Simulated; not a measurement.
# How long does MP2 take for Zr3O6?

Zr3O6 has 9 atoms, and is taken here as neutral and with spin multiplicity 3, which need not be its ground state. A run at the MP2/def2-TZVP level (306 basis functions) needed 38 s, on 4 threads of an Arm Neoverse V1, building on an earlier run. Every run below took under a minute.

Neighbour distances: Zr–Zr 3.05 to 3.16 Å, Zr–O 1.84 to 2.16 Å. Single points, run with an electronic-structure code. Settings: unrestricted; no search from other starts. Hardware for each run: 4 threads of an Arm Neoverse V1.

| Method | Basis | Energy (hartree) | Correlation energy (hartree) | Wall time | Notes |
| --- | --- | --- | --- | --- | --- |
| PBE-D4 | def2-TZVP (306 functions) | −592.79361 | – | 17 s | core potential; started from an earlier run |
| revPBE-D4 | def2-TZVP (306 functions) | −593.19164 | – | 16 s | core potential; started from an earlier run |
| r²SCAN-D4 | def2-TZVP (306 functions) | −593.05176 | – | 41 s | core potential; started from an earlier run |
| HF | STO-3G (111 functions) | −10953.47666 | – | 24 s |  |
| B3LYP-D4 | def2-TZVP (306 functions) | −593.21858 | – | 41 s | core potential; started from an earlier run |
| PBE0-D4 | def2-TZVP (306 functions) | −592.64364 | – | 43 s | core potential; started from an earlier run |
| MP2 | def2-TZVP (306 functions) | −591.71556 | −2.31867 | 38 s | 6 frozen orbitals; core potential; started from an earlier run |

No ratio to PBE-D4/def2-TZVP is drawn for the higher levels, because of a start from an earlier run.

The MP2/def2-TZVP run was launched with `dft run in.yaml --threads 4 --pin off --events-out ev --progress --plain --max-ram 6963MiB`.

Times are wall-clock times, each measured once on a shared host, where other jobs can slow it. The times of the program are those of a development build of December 2026. The results hold for the settings shown, and need not be converged.
